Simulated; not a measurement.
# How long does r²SCAN take for C3H8Al?

C3H8Al has 12 atoms, and is taken here as neutral and with spin multiplicity 2. A run at the r²SCAN-D4/def2-SVP level (100 basis functions) finished in 8.7 s, on 2 threads of an AMD EPYC (Zen 3).

Neighbour distances: Al–C 2.13 Å, C–C 1.52 Å, Al–H 1.56 Å, C–H 1.09 Å. Single points, run with an electronic-structure code. Settings: unrestricted. Each run used 2 threads of an AMD EPYC (Zen 3).

| Method | Basis | Energy (hartree) | Wall time | Notes |
| --- | --- | --- | --- | --- |
| r²SCAN-D4 | def2-SVP (100 functions) | −361.19964 | 8.7 s | no search from other starts |
| HF | STO-3G (32 functions) | −355.80064 | 1.7 s |  |

No ratio is drawn from the two times, since the runs differ in settings.

The r²SCAN-D4/def2-SVP run was launched with `dft run input.yaml --threads 2 --pin off --max-ram 4350MiB --events-out events.jsonl --progress --plain --runs-dir runs`.

Times are wall-clock times, each measured once on a host shared with other jobs, which makes it rough. The program was a development build of December 2026, and later builds may differ in speed. Unless noted, its times include a search for a lower state from other starts. The results hold for the settings shown, and need not be converged.
